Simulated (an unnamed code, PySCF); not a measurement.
# The cost of calculations on C6H5B2F

C6H5B2F (SMILES C#CC1=CBC(F)=CB1) has 14 atoms, and is taken here as neutral and with spin multiplicity 1. A run at the CCSD(T)/def2-SVP level (151 basis functions) took 43 s in the unnamed code, on 4 threads of an Arm Neoverse V1.

Neighbour distances include: C–F 1.34 Å, C–C 1.22 to 1.42 Å, B–C 1.54 to 1.60 Å, C–H 1.07 to 1.10 Å. Single points, computed with the unnamed code. Hardware for each run: 4 threads of an Arm Neoverse V1.

| Method | Basis | Energy (hartree) | Correlation energy (hartree) | Wall time | Notes |
| --- | --- | --- | --- | --- | --- |
| MP2 | def2-TZVPP (349 functions) | −380.30753 | −1.33812 | 12 s | 9 frozen orbitals |
| CCSD(T) | def2-SVP (151 functions) | −379.72700 | −1.18915 | 43 s | 9 frozen orbitals |

No cost ratio is given, since the runs differ in settings.

Another geometry was used too. Neighbour distances include: C–F 1.36 Å, C–C 1.20 to 1.41 Å, B–C 1.54 to 1.57 Å, C–H 1.05 to 1.09 Å. NMR calculation with field gradients and a triplet excitation, computed with PySCF 2.14.0 (with in-house routines). Settings: pcSseg-1 (178 functions); density fitting; PBE0. Result: mean C shielding 41.7 ppm, mean H shielding 25.47 ppm, HOMO–LUMO gap 3.36 eV.

Another geometry was used too. Neighbour distances include: C–F 1.36 Å, C–C 1.20 to 1.41 Å, B–C 1.54 to 1.58 Å, C–H 1.05 to 1.09 Å. Single point, run with the unnamed code. Settings: def2-SVP (151 functions); no search from other starts. r²SCAN-D4 took 2.1 s on 4 threads of an Arm Neoverse V1. Result: energy −380.57007 hartree.

The CCSD(T)/def2-SVP run was launched with `dft run input.yaml --threads 4 --pin off --max-ram 7830MiB --events-out events.jsonl --progress --plain --runs-dir runs`.

Times are wall-clock times, each measured once on a host shared with other jobs, which makes it rough. The times of the unnamed code are those of a development build of December 2026. Unless noted, its times include a search for a lower state from other starts. Results belong to these settings; their convergence is not shown here.
